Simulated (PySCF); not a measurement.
# What HSE06 and PBE0 cost for C4H11As

C4H11As (SMILES CCCC[AsH2]) has 16 atoms, and is taken here as neutral and with spin multiplicity 1. A TDDFT calculation at the PBE0/def2-SVPD level (206 basis functions) took 31 s in PySCF, on 1 thread of an Arm Neoverse V2.

Neighbour distances: C–As 1.98 Å, C–C 1.52 to 1.53 Å, As–H 1.50 Å, C–H 1.09 to 1.10 Å. TDDFT calculations with polarisability, computed with PySCF 2.14.0 (with in-house routines). Settings: density fitting. Each one ran with 1 thread of an Arm Neoverse V2.
- HSE06 (pcSseg-1, 164 functions; 1 singlet and 5 triplets; Tamm–Dancoff): 23 s; lowest singlet excitation 6.72 eV, HOMO–LUMO gap 7.02 eV
- PBE0 (def2-SVPD, 206 functions; 6 singlets and 2 triplets): 31 s; lowest singlet excitation 6.28 eV, HOMO–LUMO gap 7.41 eV
- ωB97X-D (def2-SVPD, 206 functions; 1 singlet and 2 triplets): 27 s; lowest singlet excitation 6.49 eV, HOMO–LUMO gap 10.90 eV

No ratio to HSE06/pcSseg-1 is drawn for PBE0/def2-SVPD or ωB97X-D/def2-SVPD, since the runs differ in settings.

Times are wall-clock times, each measured once on a shared host, where other jobs can slow it. The results hold for the settings shown, and need not be converged.
